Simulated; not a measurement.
# How long does CCSD(T) take for C2H4BrFSi?

C2H4BrFSi (SMILES FC1(Br)C[SiH2]1) has 9 atoms, and is taken here as neutral and with spin multiplicity 1. A run at the CCSD(T)/def2-TZVPP level (239 basis functions) finished in 2.8 min, on 4 threads of an Arm Neoverse V2. Every run below took under five minutes.

Neighbour distances include: C–Br 1.93 Å, Si–C 1.86 to 1.87 Å, C–F 1.36 Å, C–C 1.52 Å. Single points, run with an electronic-structure code. Each run used 4 threads of an Arm Neoverse V2.

| Method | Basis | Energy (hartree) | Correlation energy (hartree) | HOMO–LUMO gap (eV) | Dipole (D) | Wall time | Notes |
| --- | --- | --- | --- | --- | --- | --- | --- |
| PBE-D4 | def2-TZVPP (239 functions) | −3041.41267 | – | 4.35 | 2.29 | 2.2 s | also forces |
| r²SCAN-D4 | def2-TZVPP (239 functions) | −3042.01020 | – | 4.80 | 2.47 | 4.2 s | also forces |
| B3LYP-D4 | def2-TZVPP (239 functions) | −3042.19841 | – | 6.00 | 2.53 | 4.7 s | also forces |
| PBE0-D4 | def2-TZVPP (239 functions) | −3041.53452 | – | 6.44 | – | 3.0 s |  |
| ωB97X-V | def2-TZVPP (239 functions) | −3041.79990 | – | 10.78 | – | 8.0 s |  |
| B2PLYP | def2-TZVPP (239 functions) | −3041.50472 | – | – | – | 5.5 s | 17 frozen orbitals |
| MP2 | def2-QZVPP (450 functions) | −3040.28209 | −1.34977 | – | – | 19 s | 17 frozen orbitals |
| CCSD(T) | def2-TZVPP (239 functions) | −3039.91431 | −1.04810 | – | – | 2.8 min | 17 frozen orbitals |

With matching settings and hardware, r²SCAN-D4/def2-TZVPP took about 1.9 times as long as PBE-D4/def2-TZVPP, and B3LYP-D4/def2-TZVPP about 2.1 times. No ratio to PBE-D4/def2-TZVPP is drawn for the other higher levels, since the runs differ in settings.

The CCSD(T)/def2-TZVPP run was launched with `dft run in.yaml --threads 4 --pin off --events-out ev --progress --plain --max-ram 10444MiB`.

Times are wall-clock times, each measured once on a shared host, where other jobs can slow it. The program was a development build of December 2026, and later builds may differ in speed. Unless noted, its times include a search for a lower state from other starts. The results hold for the settings shown, and need not be converged.
